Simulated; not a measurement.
# GeSiNCl: results and run times by method

GeSiNCl has 4 atoms, and is taken here as neutral and with spin multiplicity 1. A run at the CCSD(T)/def2-TZVPP level (163 basis functions) finished in 49 s, on 2 threads of an Arm Neoverse V2. Every run below took under a minute.

Neighbour distances: Ge–N 1.68 Å, Si–Cl 2.13 Å, Si–N 1.72 Å. Single points, computed with an electronic-structure code. Each run used 2 threads of an Arm Neoverse V2.
- PBE0 (def2-TZVPD, 180 functions; also forces): 6.9 s; energy −2880.93638 hartree, HOMO–LUMO gap 3.86 eV, dipole 4.20 D
- CCSD(T) (def2-TZVPP, 163 functions; 20 frozen orbitals): 49 s; energy −2879.09726 hartree, correlation energy −0.76506 hartree

No cost ratio is given, since the runs differ in settings.

Another geometry was used too. Neighbour distances: Ge–N 1.65 Å, Si–Cl 2.09 Å, Si–N 1.70 Å. Single point, run with an electronic-structure code. Settings: def2-SVP (82 functions); no search from other starts. r²SCAN-D4 took 1.4 s on 2 threads of an Arm Neoverse V2. Result: energy −2880.85576 hartree, HOMO–LUMO gap 2.41 eV.

The CCSD(T)/def2-TZVPP run was launched with `dft run input.yaml --threads 2 --pin off --max-ram 4350MiB --events-out events.jsonl --progress --plain --runs-dir runs`.

Times are wall-clock times, each measured once on a host shared with other jobs, which makes it rough. The times of the program are those of a development build of December 2026. Unless noted, its times include a search for a lower state from other starts. The results hold for the settings shown, and need not be converged.
